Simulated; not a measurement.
How long does CCSD(T) take for CH6O2SSi?

CH6O2SSi (SMILES C[Si](O)(O)S) has 11 atoms, and is taken here as neutral and with spin multiplicity 1. A run at the CCSD(T)/def2-TZVPP level (261 basis functions) finished in 90 s, on 4 threads of an Intel Xeon Platinum 8488C (Sapphire Rapids). Every run below took under five minutes.

Neighbour distances include: Si–S 2.15 Å, Si–O 1.63 to 1.64 Å, Si–C 1.85 Å, S–H 1.34 Å. Single points, run with an electronic-structure code. Each one ran with 4 threads of an Intel Xeon Platinum 8488C (Sapphire Rapids).

Method        Basis                       Energy (hartree)  Correlation energy (hartree)  HOMO–LUMO gap (eV)  Dipole (D)  Wall time  Notes
LDA           def2-TZVPP (261 functions)  −876.12200        –                             5.51                –           1.0 s
BLYP-D4       def2-TZVPP (261 functions)  −880.07687        –                             5.41                –           1.5 s
B97M-V        def2-TZVPP (261 functions)  −879.89865        –                             6.14                –           4.9 s
r²SCAN-D4     def2-TZVPP (261 functions)  −879.97100        –                             6.33                0.81        3.0 s      also forces
HF            6-31G* (90 functions)       −877.64952        –                             –                   0.97        0.55 s     also forces
CAM-B3LYP-D4  def2-TZVPP (261 functions)  −880.07333        –                             9.91                –           2.7 s
HSE06-D4      def2-TZVPP (261 functions)  −879.63002        –                             6.94                –           2.6 s
PBE0-D4       def2-TZVPP (261 functions)  −879.65373        –                             7.72                –           2.3 s
PBE-QIDH      def2-TZVPP (261 functions)  −879.45605        –                             –                   –           4.0 s      13 frozen orbitals
MP2           def2-QZVPP (491 functions)  −878.88710        −1.03283                      –                   –           16 s       13 frozen orbitals
RPA@PBE       def2-TZVPP (261 functions)  −879.30167        −1.53832                      –                   –           3.7 s      13 frozen orbitals
CCSD(T)       def2-TZVPP (261 functions)  −878.85882        −1.03455                      –                   –           90 s       13 frozen orbitals

With matching settings and hardware, PBE-QIDH/def2-TZVPP took about 4.0 times as long as LDA/def2-TZVPP, RPA@PBE/def2-TZVPP about 3.7 times and CCSD(T)/def2-TZVPP about 90 times. No ratio to LDA/def2-TZVPP is drawn for r²SCAN-D4/def2-TZVPP or MP2/def2-QZVPP, since the runs differ in settings.

The CCSD(T)/def2-TZVPP run was launched with:
    dft run in.yaml --threads 4 --pin off --events-out ev --progress --plain --max-ram 10444MiB

Each time is the wall time of a single run on a host shared with other jobs, which makes it rough. The times of the program are those of a development build of December 2026. Unless noted, its times include a search for a lower state from other starts. Results belong to these settings; their convergence is not shown here.
